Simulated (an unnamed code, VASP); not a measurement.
# BaHg2O3 at 2 levels of theory: results, times and hardware

The system is a crystal of composition BaHg2O3. A relaxation of cell and atoms at the r²SCAN+rVV10 level (6 atoms, 12×12×4 k mesh) needed 3.7 min in the unnamed code, on 2 threads of an Arm Neoverse V2.

Starting cell: 6 atoms, space group P3m1, edges of 3.851, 3.851 and 9.170 Å, angles of 90°, 90° and 120°, 19.63 Å³ per atom. Relaxation of cell and atoms, computed with the unnamed code. Settings: plane waves to 500 eV with PAW; a 12×12×4 k mesh; no spin polarisation. r²SCAN+rVV10 took 3.7 min on 2 threads of an Arm Neoverse V2. Result: relaxed volume 19.66 Å³/atom, no gap.

The cell is the same as at the start above. Single point with forces and stress, computed with VASP 6.6.1. Settings: plane waves to 600 eV with PAW (Ba_sv, Hg, O); a 6×6×2 k mesh; no spin polarisation; PBEsol with 1 MPI rank on an Intel Xeon (Emerald Rapids). Result: no gap, pressure 1.6 GPa, largest force 0.194 eV/Å.

The r²SCAN+rVV10 run was launched with `dft run input.yaml --threads 2 --pin off --max-ram 2211MiB --backend cpu --events-out ev --progress --plain --runs-dir out`.

Each time is the wall time of a single run on a host shared with other jobs, which makes it rough. The times of the unnamed code are those of a development build of December 2026. Results belong to these settings; their convergence is not shown here.
